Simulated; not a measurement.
# C2H2AlO at 6 levels of theory: results, times and hardware

C2H2AlO has 6 atoms, and is taken here as neutral and with spin multiplicity 2. A run at the CCSD(T)/def2-TZVPP level (163 basis functions) took 2.6 min, on 2 threads of an Arm Neoverse N1. Every run below took under five minutes.

Neighbour distances: Al–O 1.60 Å, Al–C 1.86 Å, C–C 1.30 Å, C–H 1.09 Å. Single points, computed with an electronic-structure code. Settings: def2-TZVPP (163 functions); unrestricted. Each one ran with 2 threads of an Arm Neoverse N1.
- PBE-D4: 6.0 s; energy −394.73437 hartree
- r²SCAN-D4: 11 s; energy −394.93630 hartree
- B3LYP-D4: 6.5 s; energy −395.07517 hartree
- PBE0-D4: 6.5 s; energy −394.74899 hartree
- ωB97M-V: 18 s; energy −394.97186 hartree
- CCSD(T) (8 frozen orbitals): 2.6 min; energy −394.30299 hartree, correlation energy −0.64269 hartree

No ratio to PBE-D4 is drawn for the higher levels, because of different settings or searches for a lower state. ⟨S²⟩ of the unrestricted determinant reaches 0.94, against 0.75 for a pure spin state.

The CCSD(T) run was launched with `dft run in.yaml --threads 2 --pin off --events-out ev --progress --plain --max-ram 4352MiB`.

Times are wall-clock times, each measured once on a shared host, where other jobs can slow it. The times of the program are those of a development build of December 2026. Unless noted, its times include a search for a lower state from other starts. Results belong to these settings; their convergence is not shown here.
